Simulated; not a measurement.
How long does r²SCAN take for LiAlGeSiH2?

LiAlGeSiH2 has 6 atoms, and is taken here as neutral and with spin multiplicity 1. A run at the r²SCAN-D4/def2-SVP level (87 basis functions) finished in 2.0 s, on 2 threads of an Arm Neoverse V1. Every run below took under ten seconds.

Neighbour distances include: Ge–Si 2.28 Å, Al–Si 2.44 Å, Li–Si 2.76 Å, Li–Al 2.88 Å. No bond of normal length joins LiAlGeSiH and H, which come within 2.17 Å. Single points, computed with an electronic-structure code. Hardware for each run: 2 threads of an Arm Neoverse V1.

Method     Basis                    Energy (hartree)  Wall time  Notes
r²SCAN-D4  def2-SVP (87 functions)  −2617.00339       2.0 s      no search from other starts
HF         STO-3G (43 functions)    −2584.67883       0.38 s

No cost ratio is given, since the runs differ in settings.

The r²SCAN-D4/def2-SVP run was launched with:
    dft run input.yaml --threads 2 --pin off --max-ram 4350MiB --events-out events.jsonl --progress --plain --runs-dir runs

Each time is the wall time of a single run on a host shared with other jobs, which makes it rough. The times of the program are those of a development build of December 2026. Unless noted, its times include a search for a lower state from other starts. The results hold for the settings shown, and need not be converged.
